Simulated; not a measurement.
# How long does CCSD(T) take for C4H14In2O2?

C4H14In2O2 has 22 atoms, and is taken here as neutral and with spin multiplicity 1. A run at the CCSD(T)/def2-TZVP level (370 basis functions) needed 50 s, on one NVIDIA H100 GPU and 2 threads of an AMD EPYC 7R13 (Zen 3), building on an earlier run. Every run below took under a minute.

Neighbour distances include: In–In 3.39 Å, In–O 2.20 to 2.21 Å, C–O 1.42 Å, C–C 1.52 Å. Single points, computed with an electronic-structure code. Settings: def2-TZVP (370 functions); no search from other starts; core potential; started from an earlier run. Hardware for each run: one NVIDIA H100 GPU and 2 threads of an AMD EPYC 7R13 (Zen 3).

| Method | Energy (hartree) | Correlation energy (hartree) | HOMO–LUMO gap (eV) | Dipole (D) | Wall time | Notes |
| --- | --- | --- | --- | --- | --- | --- |
| BLYP-D4 | −691.54101 | – | 4.80 | – | 4.9 s |  |
| PBE-D4 | −691.34496 | – | 4.79 | 1.19 | 6.5 s | also forces |
| r²SCAN-D4 | −691.69672 | – | 5.45 | – | 4.7 s |  |
| HSE06-D4 | −691.34978 | – | 6.31 | – | 6.0 s |  |
| PBE0-D4 | −691.37146 | – | 7.07 | 1.28 | 6.5 s | also forces |
| B2PLYP | −691.02344 | – | – | – | 8.5 s | 14 frozen orbitals |
| RPA@PBE | −690.54565 | −2.75222 | – | – | 7.0 s | 14 frozen orbitals |
| CCSD(T) | −689.78904 | −1.87287 | – | – | 50 s | 14 frozen orbitals |

No ratio to PBE-D4 is drawn for the higher levels, because of different settings or a start from an earlier run.

The CCSD(T) run was launched with `dft run in.yaml --threads 2 --pin off --events-out ev --progress --plain --max-ram 32768MiB --backend cuda --devices 0, --max-vram 18GiB`.

Times are wall-clock times, each measured once on a host shared with other jobs, which makes it rough. Other jobs may have used the GPU too. The times of the program are those of a development build of December 2026. Results belong to these settings; their convergence is not shown here.
